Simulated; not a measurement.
# NbSi10N16: results and run times by method

The system is a supercell of composition NbSi10N16. A run at the HSE06 level (27 atoms, 1×1×1 shifted k mesh) took 14 s, on 8 threads of an Intel Xeon 6975P-C (Granite Rapids), building on an earlier run. Every run below took under a minute.

Cell: 27 atoms, edges of 7.663, 7.663 and 5.852 Å, angles of 90°, 90° and 120°, 11.02 Å³ per atom. Single points with forces, computed with an electronic-structure code. Settings: a 1×1×1 shifted k mesh; spin-polarised; total moment held. Each run used 8 threads of an Intel Xeon 6975P-C (Granite Rapids).

| Method | Basis | Gap (eV) | Largest force (eV/Å) | Net moment (μB) | Wall time | Notes |
| --- | --- | --- | --- | --- | --- | --- |
| PBE | PAW (an earlier set), 550 eV | 0.35 | 0.007 | 1.00 | 2.0 s |  |
| r²SCAN | PAW (an earlier set), 500 eV | 0.58 | 0.515 | 1.00 | 4.0 s |  |
| HSE06 | PAW (an earlier set), 420 eV | 1.51 | 0.795 | 1.00 | 14 s | started from an earlier run; also populations, field gradients and analysis of states |

No ratio to PBE is drawn for r²SCAN or HSE06, since the runs differ in settings. At one k point in this cell, the results of HSE06 may be off.

The HSE06 run was launched with `dft run input.yaml --threads 8 --pin off --max-ram 18841MiB --backend cpu --events-out ev --progress --plain --runs-dir out`.

Each time is the wall time of a single run on a shared host, where other jobs can slow it. The program was a development build of December 2026, and later builds may differ in speed. With spin, its times can include a search for a lower state. Gaps lie between the cell's highest filled and lowest empty level on the k mesh. The 1×1×1 mesh is coarse, and a denser one would cost more. Results belong to these settings; their convergence is not shown here.
